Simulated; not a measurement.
# CHGeN at 3 levels of theory: results, times and hardware

CHGeN (SMILES [CH]1=[Ge]=[N]1) has 4 atoms, and is taken here as neutral and with spin multiplicity 1. A run at the CCSD(T)/def2-TZVPP level (124 basis functions) needed 11 s, on 1 thread of an Arm Neoverse V1. Every run below took under a minute.

Neighbour distances: Ge–N 1.90 Å, Ge–C 1.91 Å, C–N 1.28 Å, C–H 1.08 Å. Single points, computed with an electronic-structure code. Each run used 1 thread of an Arm Neoverse V1.

| Method | Basis | Energy (hartree) | Wall time | Notes |
| --- | --- | --- | --- | --- |
| r²SCAN-D4 | def2-SVP (65 functions) | −2169.99879 | 1.4 s | no search from other starts |
| HF | STO-3G (29 functions) | −2143.38673 | 0.16 s |  |

No cost ratio is given, since the runs differ in settings.

Another geometry was used too. Neighbour distances: Ge–N 1.96 Å, Ge–C 1.91 Å, C–N 1.28 Å, C–H 1.11 Å. Single point, run with an electronic-structure code. Settings: def2-TZVPP (124 functions). CCSD(T) (11 frozen orbitals) took 11 s on 1 thread of an Arm Neoverse V1. Result: energy −2168.84253 hartree, correlation energy −0.61071 hartree.

The CCSD(T)/def2-TZVPP run was launched with `dft run input.yaml --threads 1 --pin off --max-ram 2610MiB --events-out events.jsonl --progress --plain --runs-dir runs`.

Times are wall-clock times, each measured once on a shared host, where other jobs can slow it. The times of the program are those of a development build of December 2026. Unless noted, its times include a search for a lower state from other starts. The results hold for the settings shown, and need not be converged.
